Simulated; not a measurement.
# What PBE and PBE0 cost for Cu3H

Cu3H has 4 atoms, and is taken here with a charge of −1 and with spin multiplicity 2. A run at the PBE0-D4/def2-TZVPD level (153 basis functions) needed 6.5 s, on 4 threads of an Arm Neoverse V1, building on an earlier run. Every run below took under ten seconds.

Neighbour distances: Cu–Cu 2.29 to 2.47 Å, Cu–H 1.52 Å. Single points, computed with an electronic-structure code. Settings: def2-TZVPD (153 functions); unrestricted; no search from other starts; started from an earlier run. Each run used 4 threads of an Arm Neoverse V1.

| Method | Energy (hartree) | Wall time |
| --- | --- | --- |
| PBE-D4 | −4921.52398 | 3.3 s |
| r²SCAN-D4 | −4922.19845 | 9.0 s |
| PBE0-D4 | −4921.48863 | 6.5 s |

No ratio to PBE-D4 is drawn for r²SCAN-D4 or PBE0-D4, because of a start from an earlier run. The highest filled level lies above zero in at least one run, where the extra charge is then held only by the finite basis.

The PBE0-D4 run was launched with `dft run in.yaml --threads 4 --pin off --events-out ev --progress --plain --max-ram 3916MiB`.

Times are wall-clock times, each measured once on a host shared with other jobs, which makes it rough. The program was a development build of December 2026, and later builds may differ in speed. The results hold for the settings shown, and need not be converged.
